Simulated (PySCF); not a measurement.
# CHClF4Si: results and run times by method

CHClF4Si (SMILES FC(Cl)[Si](F)(F)F) has 8 atoms, and is taken here as neutral and with spin multiplicity 1. An NMR calculation at the PBE0/pcSseg-2 level (280 basis functions) needed 46 s in PySCF, on 1 thread of an Arm Neoverse V1. Every run below took under five minutes.

Neighbour distances include: C–Cl 1.78 Å, Si–F 1.59 to 1.60 Å, Si–C 1.88 Å, C–F 1.36 Å. NMR calculations, run with PySCF 2.14.0 (with in-house routines). Settings: pcSseg-2 (280 functions); density fitting. Each run used 1 thread of an Arm Neoverse V1.
- LDA: 43 s; mean C shielding 74.2 ppm, mean H shielding 24.16 ppm, HOMO–LUMO gap 6.07 eV
- B97-D: 49 s; mean C shielding 78.0 ppm, mean H shielding 24.97 ppm, HOMO–LUMO gap 6.30 eV
- B97-2: 42 s; mean C shielding 87.1 ppm, mean H shielding 25.18 ppm, HOMO–LUMO gap 8.40 eV
- LC-ωPBE: 68 s; mean C shielding 92.9 ppm, mean H shielding 25.32 ppm, HOMO–LUMO gap 13.81 eV
- PBE0: 46 s; mean C shielding 87.4 ppm, mean H shielding 25.06 ppm, HOMO–LUMO gap 8.70 eV

At the same numerical settings on the same kind of machine, LC-ωPBE took about 1.6 times as long as LDA. No ratio to LDA is drawn for PBE0, because of possibly different loads on the hosts.

Each time is the wall time of a single run on a host shared with other jobs, which makes it rough. Results belong to these settings; their convergence is not shown here.
